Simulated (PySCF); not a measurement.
# C7H14GeO at 2 levels of theory: results, times and hardware

C7H14GeO (SMILES [GeH3][O]C1CCC=CCC1) has 23 atoms, and is taken here as neutral and with spin multiplicity 1. An NMR calculation at the PBE0/pcSseg-1 level (247 basis functions) took 77 s in PySCF, on 1 thread of an Arm Neoverse V1. Every run below took under five minutes.

Neighbour distances include: Ge–O 1.78 Å, C–O 1.41 Å, C–C 1.34 to 1.53 Å, Ge–H 1.53 to 1.54 Å. NMR calculations, computed with PySCF 2.14.0 (with in-house routines). Settings: pcSseg-1 (247 functions); density fitting. Each run used 1 thread of an Arm Neoverse V1.
- KT2: 86 s; mean C shielding 113.8 ppm, mean H shielding 27.98 ppm, HOMO–LUMO gap 5.18 eV
- PBE0 (also field gradients and fields on a grid): 77 s; mean C shielding 113.6 ppm, mean H shielding 28.14 ppm, HOMO–LUMO gap 7.31 eV

No ratio is drawn from the two times, since the runs differ in settings.

Times are wall-clock times, each measured once on a shared host, where other jobs can slow it. The results hold for the settings shown, and need not be converged.
